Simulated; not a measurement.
# The cost of calculations on CH3BrZn

CH3BrZn has 6 atoms, and is taken here with a charge of +1 and with spin multiplicity 2. A run at the PBE0-D4/def2-TZVP level (145 basis functions) needed 14 s, on 4 threads of an AMD EPYC 7R43 (Zen 3), building on an earlier run. Every run below took under a minute.

Neighbour distances: Zn–Br 2.25 Å, Zn–C 1.93 Å, C–H 1.09 Å. Single points, run with an electronic-structure code. Settings: def2-TZVP (145 functions); unrestricted; no search from other starts; started from an earlier run. Each one ran with 4 threads of an AMD EPYC 7R43 (Zen 3).
- PBE-D4: 16 s; energy −4392.45627 hartree
- r²SCAN-D4: 27 s; energy −4393.10809 hartree
- PBE0-D4: 14 s; energy −4392.56303 hartree

No ratio to PBE-D4 is drawn for r²SCAN-D4 or PBE0-D4, because of a start from an earlier run.

The PBE0-D4 run was launched with `dft run in.yaml --threads 4 --pin off --events-out ev --progress --plain --max-ram 3916MiB`.

Each time is the wall time of a single run on a host shared with other jobs, which makes it rough. The times of the program are those of a development build of December 2026. The results hold for the settings shown, and need not be converged.
